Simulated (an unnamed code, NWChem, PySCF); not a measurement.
# SnH4O at 15 levels of theory: results, times and hardware

SnH4O has 6 atoms, and is taken here as neutral and with spin multiplicity 1. A run at the CCSD(T)/def2-TZVPP level (137 basis functions) finished in PySCF, on 1 thread of an AMD EPYC 7R43 (Zen 3).

Neighbour distances: Sn–O 1.97 Å, Sn–H 1.70 to 1.71 Å, O–H 0.96 Å. Single points, run with the unnamed code. Settings: no search from other starts; core potential; started from an earlier run. Each one ran with 4 threads of an Intel Xeon at 2.5 GHz.

| Method | Basis | Energy (hartree) | Correlation energy (hartree) | HOMO–LUMO gap (eV) | Dipole (D) | Wall time | Notes |
| --- | --- | --- | --- | --- | --- | --- | --- |
| PBE-D4 | def2-TZVP (105 functions) | −291.85960 | – | 5.28 | 1.58 | 2.3 s | also forces |
| r²SCAN-D4 | def2-TZVP (105 functions) | −291.99076 | – | 6.07 | – | 3.1 s |  |
| HF | def2-TZVP (105 functions) | −290.56419 | – | 13.82 | – | 1.6 s |  |
| B3LYP-D4 | def2-TZVP (105 functions) | −292.03361 | – | 7.14 | – | 2.7 s |  |
| BHLYP-D4 | def2-TZVP (105 functions) | −291.84188 | – | 9.81 | – | 2.9 s |  |
| r²SCANh-D4 | def2-TZVP (105 functions) | −291.97428 | – | 6.94 | – | 3.9 s |  |
| B2PLYP | def2-TZVP (105 functions) | −291.68244 | – | – | – | 6.0 s | 5 frozen orbitals |
| MP2 | def2-TZVP (105 functions) | −291.13484 | −0.57065 | – | – | 3.6 s | 5 frozen orbitals |
| RPA@PBE | def2-TZVP (105 functions) | −291.39432 | −0.86680 | – | – | 5.5 s | 5 frozen orbitals |
| CCSD(T) | def2-TZVPD (132 functions) | −291.17331 | −0.60758 | – | – | 23 s | 5 frozen orbitals |

No ratio to PBE-D4/def2-TZVP is drawn for the higher levels, since the runs differ in settings.

Another geometry was used too. Neighbour distances: Sn–O 1.94 Å, Sn–H 1.64 to 1.67 Å, O–H 0.95 Å. Single points with forces, computed with NWChem 7.3.0. Each run used 1 thread of an Intel Xeon Platinum 8488C (Sapphire Rapids).

| Method | Basis | Energy (hartree) | Correlation energy (hartree) | HOMO–LUMO gap (eV) | Dipole (D) | Notes |
| --- | --- | --- | --- | --- | --- | --- |
| BP86 | 3-21G (48 functions) | −6076.49962 | – | 5.18 | 1.64 |  |
| HF | def2-SVP (60 functions) | −290.44981 | – | 14.63 | 1.99 | core potential |
| PBE0 | def2-SVP (60 functions) | −291.75389 | – | 7.88 | 1.66 | core potential |
| MP2 | def2-SVP (60 functions) | −290.76345 | −0.31364 | – | – | 5 frozen orbitals; core potential |

No ratio to BP86/3-21G is drawn for PBE0/def2-SVP or MP2/def2-SVP, since the runs differ in settings.

Neighbour distances: Sn–O 1.97 Å, Sn–H 1.70 to 1.71 Å, O–H 0.96 Å. Single points, run with PySCF 2.14.0. Settings: def2-TZVPP (137 functions); core potential. Each one ran with 1 thread of an AMD EPYC 7R43 (Zen 3).

| Method | Energy (hartree) | Correlation energy (hartree) | HOMO–LUMO gap (eV) | Dipole (D) | Notes |
| --- | --- | --- | --- | --- | --- |
| PBE-D4 | −291.86192 | – | 5.28 | 1.54 |  |
| r²SCAN-D4 | −291.99336 | – | 6.06 | 1.62 |  |
| ωB97M-V | −291.86721 | – | 11.48 | 1.72 |  |
| B2PLYP | −291.68937 | – | – | – | 5 frozen orbitals |
| CCSD(T) | −291.18168 | −0.61509 | – | – | 5 frozen orbitals |

No ratio to PBE-D4 is drawn for the higher levels, since the runs differ in settings.

Neighbour distances at the start: Sn–O 1.96 Å, Sn–H 1.74 Å, O–H 1.01 Å. Geometry optimisations, run with the unnamed code. Settings: def2-SVP (60 functions); core potential.

| Method | Energy (hartree) | Dipole (D) | Wall time | Hardware |
| --- | --- | --- | --- | --- |
| PBE | −291.74419 | 1.65 | 13 s | 1 thread, Arm Neoverse V1 |
| r²SCAN | −291.87649 | 1.73 | 24 s | 1 thread, Arm Neoverse V1 |
| BHLYP-D4 | −291.72821 | 1.83 | 27 s | 1 thread, Intel Xeon Platinum 8259CL (Cascade Lake) |

No ratio to PBE is drawn for r²SCAN or BHLYP-D4, because of different hardware or possibly different numbers of steps.

The CCSD(T)/def2-TZVPP run was launched with `OMP_NUM_THREADS=1 python input.py`.

Times are wall-clock times, each measured once on a host shared with other jobs, which makes it rough. The unnamed code was a development build of December 2026, and later builds may differ in speed. Unless noted, its times include a search for a lower state from other starts. The results hold for the settings shown, and need not be converged.
